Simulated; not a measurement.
# Timings for Al3Si2I: PBE and r²SCAN

The system is a crystal of composition Al3Si2I. A run at the r²SCAN level (6 atoms, 4×8×8 k mesh) took 33 s, on 1 thread of an Arm Neoverse V2. Every run below took under five minutes.

Cell: 6 atoms, space group Amm2, edges of 8.642, 4.365 and 4.365 Å, angles of 59.6°, 90° and 90°, 23.66 Å³ per atom. Single points with forces and stress, computed with an electronic-structure code. Settings: a 4×8×8 k mesh; no spin polarisation. Each run used 1 thread of an Arm Neoverse V2.

| Method | Basis | Gap (eV) | Pressure (GPa) | Largest force (eV/Å) | Wall time | Notes |
| --- | --- | --- | --- | --- | --- | --- |
| PBE | PAW, 420 eV | none | 0.0 | 0.009 | 2.4 min | also bands on a path, DOS, Bader charges, populations and fields on a grid |
| r²SCAN | PAW, 500 eV | none | −1.3 | 0.184 | 33 s |  |

No ratio is drawn from the two times, since the runs differ in settings.

The r²SCAN run was launched with `dft run input.yaml --threads 1 --pin off --max-ram 2560MiB --backend cpu --events-out ev --progress --plain --runs-dir out`.

Times are wall-clock times, each measured once on a host shared with other jobs, which makes it rough. The program was a development build of December 2026, and later builds may differ in speed. Results belong to these settings; their convergence is not shown here.
